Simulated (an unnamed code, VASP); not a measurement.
# Cu12Br6Cl6 at 3 levels of theory: results, times and hardware

The system is an interface cell of composition Cu12Br6Cl6. A run at the HSE06 level (24 atoms, 4×4×1 k mesh) needed 15 s in the unnamed code, on one NVIDIA GB200 GPU and 8 threads of an Arm Neoverse V2.

Cell: 24 atoms, edges of 3.740, 3.740 and 33.996 Å, angles of 90°. Single points with forces, populations and analysis of states, run with the unnamed code. Settings: a 4×4×1 k mesh; no spin polarisation. Each one ran with one NVIDIA GB200 GPU and 8 threads of an Arm Neoverse V2.
- r²SCAN (plane waves to 500 eV with PAW): 2.8 s; gap 0.95 eV, largest force 0.007 eV/Å
- HSE06 (plane waves to 420 eV with PAW): 15 s; gap 2.22 eV, largest force 0.072 eV/Å

No cost ratio is given, since the runs differ in settings.

The cell is the same as above. Single points with forces and stress, run with VASP 6.6.1. Settings: no spin polarisation.
- PBEsol (plane waves to 520 eV with PAW (Br, Cl, Cu); 6×6×1 mesh): gap 0.44 eV, largest force 0.012 eV/Å
- r²SCAN (plane waves to 580 eV with PAW (Br, Cl, Cu); 4×4×1 mesh; also fields on a grid): gap 0.94 eV, largest force 0.010 eV/Å

The HSE06 run was launched with `dft run in.yaml --threads 8 --pin off --max-ram 118750MiB --runs-dir r --events-out ev --progress --plain --backend cuda --devices 0, --max-vram 170GiB`.

Times are wall-clock times, each measured once on a shared host, where other jobs can slow it. Other jobs may have used the GPU too. The times of the unnamed code are those of a development build of December 2026. Gaps lie between the cell's highest filled and lowest empty level on the k mesh. Results belong to these settings; their convergence is not shown here.
